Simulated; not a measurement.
# What HF and r²SCAN cost for C4H10OSSi

C4H10OSSi (SMILES CC(=O)C(C)S[SiH3]) has 17 atoms, and is taken here as neutral and with spin multiplicity 1. A run at the r²SCAN-D4/def2-SVP level (156 basis functions) needed 2.2 s, on 2 threads of an Intel Xeon Platinum 8559C (Emerald Rapids).

Neighbour distances include: Si–S 2.16 Å, C–S 1.83 Å, C–O 1.21 Å, C–C 1.50 to 1.53 Å. Single points, computed with an electronic-structure code. Each one ran with 2 threads of an Intel Xeon Platinum 8559C (Emerald Rapids).

| Method | Basis | Energy (hartree) | Wall time | Notes |
| --- | --- | --- | --- | --- |
| r²SCAN-D4 | def2-SVP (156 functions) | −920.79202 | 2.2 s | no search from other starts |
| HF | STO-3G (53 functions) | −908.07328 | 0.32 s |  |

No cost ratio is given, since the runs differ in settings.

The r²SCAN-D4/def2-SVP run was launched with `dft run input.yaml --threads 2 --pin off --max-ram 5220MiB --events-out events.jsonl --progress --plain --runs-dir runs`.

Times are wall-clock times, each measured once on a host shared with other jobs, which makes it rough. The times of the program are those of a development build of December 2026. Unless noted, its times include a search for a lower state from other starts. The results hold for the settings shown, and need not be converged.
